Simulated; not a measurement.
# Ca2Al3O3 at 2 levels of theory: results, times and hardware

The system is a periodic cell of composition Ca2Al3O3. A run at the r²SCAN level (8 atoms, 8×6×6 k mesh) needed 2.3 min, on 1 thread of an Arm Neoverse V1. Every run below took under ten minutes.

Cell: 8 atoms, space group P1, edges of 5.078, 5.813 and 6.194 Å, angles of 113.6°, 114.5° and 92.3°, 18.47 Å³ per atom. Single points with forces and stress, computed with an electronic-structure code. Settings: an 8×6×6 k mesh; no spin polarisation. Each run used 1 thread of an Arm Neoverse V1.

| Method | Basis | Gap (eV) | Pressure (GPa) | Largest force (eV/Å) | Wall time | Notes |
| --- | --- | --- | --- | --- | --- | --- |
| PBE | PAW, 420 eV | none | 0.0 | 0.003 | 7.6 min | also bands on a path, DOS, Bader charges, populations and fields on a grid |
| r²SCAN | PAW, 500 eV | none | −1.9 | 0.415 | 2.3 min |  |

No ratio is drawn from the two times, since the runs differ in settings.

The r²SCAN run was launched with `dft run input.yaml --threads 1 --pin off --max-ram 2560MiB --backend cpu --events-out ev --progress --plain --runs-dir out`.

Each time is the wall time of a single run on a shared host, where other jobs can slow it. The program was a development build of December 2026, and later builds may differ in speed. Results belong to these settings; their convergence is not shown here.
